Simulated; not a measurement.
# How long does r²SCAN take for AlSnGeH5F?

AlSnGeH5F has 9 atoms, and is taken here with a charge of +1 and with spin multiplicity 1. A run at the r²SCAN-D4/def2-SVP level (115 basis functions) finished in 2.6 s, on 2 threads of an Arm Neoverse V2. Every run below took under ten seconds.

Neighbour distances: Al–Sn 2.90 Å, Ge–F 1.87 Å, Al–H 1.59 to 1.60 Å. No bond of normal length joins AlSnH3, GeF, H and H, which come within 2.06 Å. Single points, computed with an electronic-structure code. Each run used 2 threads of an Arm Neoverse V2.

| Method | Basis | Energy (hartree) | HOMO–LUMO gap (eV) | Wall time | Notes |
| --- | --- | --- | --- | --- | --- |
| r²SCAN-D4 | def2-SVP (115 functions) | −2635.83504 | 3.07 | 2.6 s | no search from other starts; core potential |
| HF | STO-3G (64 functions) | −8354.61768 | – | 0.76 s |  |

No ratio is drawn from the two times, since the runs differ in settings.

The r²SCAN-D4/def2-SVP run was launched with `dft run input.yaml --threads 2 --pin off --max-ram 4350MiB --events-out events.jsonl --progress --plain --runs-dir runs`.

Times are wall-clock times, each measured once on a shared host, where other jobs can slow it. The program was a development build of December 2026, and later builds may differ in speed. Unless noted, its times include a search for a lower state from other starts. Results belong to these settings; their convergence is not shown here.
